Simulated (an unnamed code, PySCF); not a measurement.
# Timings for AlH2OCl3: PBE, CCSD(T) and more

AlH2OCl3 has 7 atoms, and is taken here as neutral and with spin multiplicity 1. A run at the CCSD(T)/def2-TZVPP level (227 basis functions) finished in 88 s in the unnamed code, on 4 threads of an Arm Neoverse V2, building on an earlier run.

Neighbour distances: Al–Cl 2.11 to 2.14 Å, Al–O 1.98 Å, O–H 0.98 Å. Single points, computed with the unnamed code. Settings: no search from other starts. Each one ran with 4 threads of an Arm Neoverse V2.

| Method | Basis | Energy (hartree) | Correlation energy (hartree) | HOMO–LUMO gap (eV) | Wall time | Notes |
| --- | --- | --- | --- | --- | --- | --- |
| LDA | def2-TZVP (191 functions) | −1693.73933 | – | 5.60 | 0.95 s | started from an earlier run |
| PBE-D4 | def2-TZVP (191 functions) | −1699.01847 | – | 5.65 | 1.6 s | started from an earlier run |
| B97M-V | def2-TZVP (191 functions) | −1699.36007 | – | 6.34 | 7.0 s | started from an earlier run |
| r²SCAN-D4 | def2-TZVP (191 functions) | −1699.65006 | – | 6.63 | 3.7 s | started from an earlier run |
| HF | 6-31G (65 functions) | −1696.50776 | – | 14.56 | 0.25 s |  |
| B3LYP-D4 | def2-TZVP (191 functions) | −1699.87371 | – | 7.28 | 2.6 s | started from an earlier run |
| PBE0-D4 | def2-TZVP (191 functions) | −1699.15543 | – | 7.96 | 2.4 s | started from an earlier run |
| r²SCANh-D4 | def2-TZVP (191 functions) | −1699.64011 | – | 7.42 | 4.6 s | started from an earlier run |
| MP2 | def2-TZVP (191 functions) | −1697.66815 | −0.87786 | – | 1.9 s | 21 frozen orbitals; started from an earlier run |
| RPA@PBE | def2-TZVP (191 functions) | −1698.14427 | −1.41106 | – | 3.4 s | 21 frozen orbitals; started from an earlier run |
| CCSD(T) | def2-TZVPP (227 functions) | −1697.77798 | −0.98456 | – | 88 s | 21 frozen orbitals; started from an earlier run |

No ratio to PBE-D4/def2-TZVP is drawn for the higher levels, because of different settings or a start from an earlier run.

Another geometry was used too. Neighbour distances: Al–Cl 2.09 to 2.11 Å, Al–O 1.95 Å, O–H 0.97 Å. Single points, run with PySCF 2.14.0. Settings: density fitting. Each one ran with 2 threads of an Arm Neoverse V1.

| Method | Basis | Energy (hartree) | Correlation energy (hartree) | HOMO–LUMO gap (eV) | Dipole (D) | Notes |
| --- | --- | --- | --- | --- | --- | --- |
| PBE-D4 | def2-TZVPP (227 functions) | −1699.02137 | – | 5.55 | 5.06 |  |
| r²SCAN-D4 | def2-TZVPP (227 functions) | −1699.65472 | – | 6.56 | 5.21 |  |
| ωB97M-V | def2-TZVPP (227 functions) | −1699.70073 | – | 11.63 | 5.20 |  |
| B2PLYP | def2-TZVPP (227 functions) | −1699.25057 | – | – | – | 21 frozen orbitals |
| MP2 | def2-TZVPP (227 functions) | −1697.68944 | −0.89250 | – | – | 21 frozen orbitals |
| CCSD(T) | def2-TZVP (191 functions) | −1697.76169 | −0.96801 | – | – | 21 frozen orbitals |

The CCSD(T)/def2-TZVPP run was launched with `dft run in.yaml --threads 4 --pin off --events-out ev --progress --plain --max-ram 3916MiB`.

Times are wall-clock times, each measured once on a host shared with other jobs, which makes it rough. The times of the unnamed code are those of a development build of December 2026. The results hold for the settings shown, and need not be converged.
